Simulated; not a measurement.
# What HF and r²SCAN cost for C6H6BF

C6H6BF (SMILES C=CB1C=CC(F)=C1) has 14 atoms, and is taken here as neutral and with spin multiplicity 1. A run at the r²SCAN-D4/def2-SVP level (142 basis functions) needed 7.2 s, on 2 threads of an AMD EPYC (Zen 3). Every run below took under ten seconds.

Neighbour distances: C–F 1.34 Å, C–C 1.33 to 1.48 Å, B–C 1.54 to 1.59 Å, C–H 1.08 to 1.09 Å. Single points, run with an electronic-structure code. Each run used 2 threads of an AMD EPYC (Zen 3).

| Method | Basis | Energy (hartree) | HOMO–LUMO gap (eV) | Wall time | Notes |
| --- | --- | --- | --- | --- | --- |
| r²SCAN-D4 | def2-SVP (142 functions) | −356.40513 | 1.98 | 7.2 s | no search from other starts |
| HF | STO-3G (46 functions) | −350.23921 | – | 1.3 s |  |

No cost ratio is given, since the runs differ in settings.

The r²SCAN-D4/def2-SVP run was launched with `dft run input.yaml --threads 2 --pin off --max-ram 5220MiB --events-out events.jsonl --progress --plain --runs-dir runs`.

Each time is the wall time of a single run on a shared host, where other jobs can slow it. The times of the program are those of a development build of December 2026. Unless noted, its times include a search for a lower state from other starts. The results hold for the settings shown, and need not be converged.
